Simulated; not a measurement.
# RbKCl2: results and run times by method

The system is a crystal of composition RbKCl2. A run at the HSE06 level (4 atoms, 4×4×4 k mesh) finished in 97 s, on 4 threads of an Arm Neoverse N1. Every run below took under five minutes.

Cell: 4 atoms, space group P4/mmm, edges of 4.775, 4.775 and 6.467 Å, angles of 90°, 36.87 Å³ per atom. Single points with forces, stress and bands on a path, computed with an electronic-structure code. Settings: no spin polarisation. Each run used 4 threads of an Arm Neoverse N1.
- PBE (plane waves to 420 eV with PAW; 6×6×4 mesh): 3.3 s; gap 4.73 eV, pressure −0.5 GPa
- r²SCAN (plane waves to 500 eV with PAW; 6×6×4 mesh; also fields on a grid): 9.3 s; gap 5.34 eV, pressure −1.1 GPa
- HSE06 (plane waves to 420 eV with PAW; 4×4×4 mesh): 97 s; gap 6.01 eV, pressure −0.8 GPa

No ratio to PBE is drawn for r²SCAN or HSE06, since the runs differ in settings.

The HSE06 run was launched with `dft run input.yaml --threads 4 --pin off --max-ram 3686MiB --backend cpu --events-out ev --progress --plain --runs-dir out`.

Each time is the wall time of a single run on a host shared with other jobs, which makes it rough. The program was a development build of December 2026, and later builds may differ in speed. Gaps are read on the k mesh, which can miss the band edges. Results belong to these settings; their convergence is not shown here.
